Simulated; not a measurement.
What PBEsol and r²SCAN cost for CoGe3

The system is a crystal of composition CoGe3. A run at the r²SCAN level (4 atoms, 10×10×10 k mesh) finished in 18 s, on 1 thread of an Intel Xeon Platinum 8259CL (Cascade Lake). Every run below took under a minute.

Cell: 4 atoms, space group Pm-3m, edges of 3.926 Å, angles of 90°, 15.13 Å³ per atom. Single points with forces and stress, run with an electronic-structure code. Settings: a 10×10×10 k mesh.

Method  Basis        Gap (eV)  Pressure (GPa)  Wall time  Hardware                                             Notes
PBEsol  PAW, 420 eV  none      0.0             3.8 s      1 thread, AMD EPYC 9R45 (Zen 5)                      spin-polarised; total moment held
r²SCAN  PAW, 500 eV  none      1.5             18 s       1 thread, Intel Xeon Platinum 8259CL (Cascade Lake)  no spin polarisation

No cost ratio is given, since the runs differ in hardware and settings.

The r²SCAN run was launched with:
    dft run input.yaml --threads 1 --pin off --max-ram 2560MiB --backend cpu --events-out ev --progress --plain --runs-dir out

Times are wall-clock times, each measured once on a shared host, where other jobs can slow it. The program was a development build of December 2026, and later builds may differ in speed. Results belong to these settings; their convergence is not shown here.
